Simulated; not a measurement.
# NaSiNH6S: results and run times by method

NaSiNH6S (SMILES [NH2][Na].[SiH3]S) has 10 atoms, and is taken here as neutral and with spin multiplicity 1. A run at the CCSD(T)/6-31G* level (84 basis functions) took 12 s, on 1 thread of an Intel Xeon at 2.7 GHz. Every run below took under a minute.

Neighbour distances include: Si–S 2.14 Å, Na–N 2.08 Å, S–H 1.34 Å, Si–H 1.48 Å. No bond of normal length joins SiH4S and NaNH2, which come within 2.20 Å. Single points, computed with an electronic-structure code. Settings: 6-31G* (84 functions). Hardware for each run: 1 thread of an Intel Xeon at 2.7 GHz.

| Method | Energy (hartree) | Correlation energy (hartree) | Wall time | Notes |
| --- | --- | --- | --- | --- |
| PBE | −907.74863 | – | 3.3 s |  |
| SVWN5 | −904.39103 | – | 2.7 s |  |
| B97M-V | −908.04565 | – | 11 s |  |
| r²SCAN-D4 | −908.14783 | – | 8.4 s |  |
| HF | −906.18506 | – | 1.6 s |  |
| B3LYP-D3(BJ) | −908.33710 | – | 5.4 s |  |
| BHLYP-D3(BJ)-ATM | −908.22732 | – | 4.5 s |  |
| ωB97M-V | −908.16889 | – | 21 s |  |
| B2PLYP | −907.79656 | – | 8.4 s | 12 frozen orbitals |
| MP2 | −906.56986 | −0.38481 | 2.4 s | 12 frozen orbitals |
| RPA@PBE | −906.82335 | −0.67546 | 8.1 s | 12 frozen orbitals |
| CCSD(T) | −906.62783 | −0.44278 | 12 s | 12 frozen orbitals |

On like hardware and at like settings, ωB97M-V took about 6.3 times as long as PBE, B2PLYP about 2.5 times and MP2 about 0.73 times. A ratio under one can come from fewer iterations or a quieter host. No ratio to PBE is drawn for r²SCAN-D4, RPA@PBE or CCSD(T), because of different settings or searches for a lower state. MP2 gives 87 % of the correlation energy of CCSD(T).

The CCSD(T) run was launched with `dft run molecule.yaml --threads 1 --pin off --max-ram 2610MiB --events-out events.jsonl --progress --plain --runs-dir runs`.

Times are wall-clock times, each measured once on a shared host, where other jobs can slow it. The times of the program are those of a development build of December 2026. Unless noted, its times include a search for a lower state from other starts. Results belong to these settings; their convergence is not shown here.
